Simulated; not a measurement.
# Timings for SnSiNH5O: HSE06 and ωB97M-V

SnSiNH5O has 9 atoms, and is taken here with a charge of −1 and with spin multiplicity 2. A run at the ωB97M-V/ANO-RCC-VTZP level (232 basis functions) took 47 s, on 4 threads of an AMD EPYC 7B13 (Zen 3). Every run below took under a minute.

Neighbour distances include: Sn–Si 2.48 Å, Sn–O 1.97 Å, Sn–N 2.09 Å, Si–N 1.69 Å. Single points, run with an electronic-structure code. Each run used 4 threads of an AMD EPYC 7B13 (Zen 3).
- HSE06 (def2-SVPD, 139 functions; unrestricted; core potential; also forces): 5.5 s; energy −636.30058 hartree
- ωB97M-V (ANO-RCC-VTZP, 232 functions; restricted open-shell): 47 s; energy −6599.22520 hartree

No ratio is drawn from the two times, since the runs differ in settings.

The ωB97M-V/ANO-RCC-VTZP run was launched with `dft run in.yaml --threads 4 --pin off --events-out ev --progress --plain --max-ram 10444MiB`.

Times are wall-clock times, each measured once on a shared host, where other jobs can slow it. The times of the program are those of a development build of December 2026. Unless noted, its times include a search for a lower state from other starts. Results belong to these settings; their convergence is not shown here.
